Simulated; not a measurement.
# The cost of calculations on Ga2PH

Ga2PH has 4 atoms, and is taken here as neutral and with spin multiplicity 1. A run at the CCSDT(Q)/cc-pVDZ level (77 basis functions) needed 17 s, on 1 thread of an Arm Neoverse V1. Every run below took under a minute.

Neighbour distances: Ga–P 2.10 to 2.38 Å, Ga–H 1.55 Å. Single points, computed with an electronic-structure code. Settings: cc-pVDZ (77 functions). Hardware for each run: 1 thread of an Arm Neoverse V1.

| Method | Energy (hartree) | Correlation energy (hartree) | HOMO–LUMO gap (eV) | Wall time | Notes |
| --- | --- | --- | --- | --- | --- |
| BLYP | −4191.74947 | – | – | 2.5 s |  |
| PBE | −4190.86699 | – | 2.13 | 2.5 s |  |
| r²SCAN | −4191.54829 | – | – | 5.5 s |  |
| HF | −4187.75400 | – | – | 6.5 s | unrestricted |
| B3LYP | −4191.72243 | – | – | 3.3 s |  |
| PBE0 | −4190.96880 | – | 3.60 | 3.4 s |  |
| ωB97M-V | −4191.37561 | – | 7.13 | 15 s |  |
| B2PLYP | −4190.63748 | – | – | 5.5 s | 33 frozen orbitals |
| RPA@PBE | −4188.10614 | −0.40127 | – | 4.3 s | 33 frozen orbitals |
| MRCISD+Q(8,8) | −4188.01630 | – | – | 54 s | frozen core |
| CCSD(T) | −4188.01663 | −0.26263 | – | 2.9 s | 33 frozen orbitals |
| BCCD(T) | −4188.01670 | −0.26271 | – | 3.1 s | 33 frozen orbitals |
| CCSDT(Q) | −4188.01905 | −0.26505 | – | 17 s | 33 frozen orbitals |

On like hardware and at like settings, MRCISD+Q(8,8) took about 21 times as long as PBE, CCSD(T) about 1.1 times and CCSDT(Q) about 6.5 times. CCSDT(Q) lies 2.42 millihartree below CCSD(T).

Another geometry was used too. Neighbour distances: Ga–P 2.02 to 2.40 Å, Ga–H 1.56 Å. The geometry need not be a minimum. Single points, run with an electronic-structure code. Settings: cc-pVDZ (77 functions). Hardware for each run: 1 thread of an Arm Neoverse V1.

| Method | Energy (hartree) | Correlation energy (hartree) | HOMO–LUMO gap (eV) | Wall time | Notes |
| --- | --- | --- | --- | --- | --- |
| PBE | −4190.86367 | – | 2.32 | 2.6 s |  |
| MP2 | −4187.96975 | −0.21899 | – | 1.5 s | 33 frozen orbitals; density fitting |

No cost ratio is given, since the runs differ in settings.

The CCSDT(Q) run was launched with `dft run in.yaml --threads 1 --pin off --events-out ev --progress --plain --max-ram 2393MiB`.

Each time is the wall time of a single run on a shared host, where other jobs can slow it. The program was a development build of December 2026, and later builds may differ in speed. Unless noted, its times include a search for a lower state from other starts. Results belong to these settings; their convergence is not shown here.
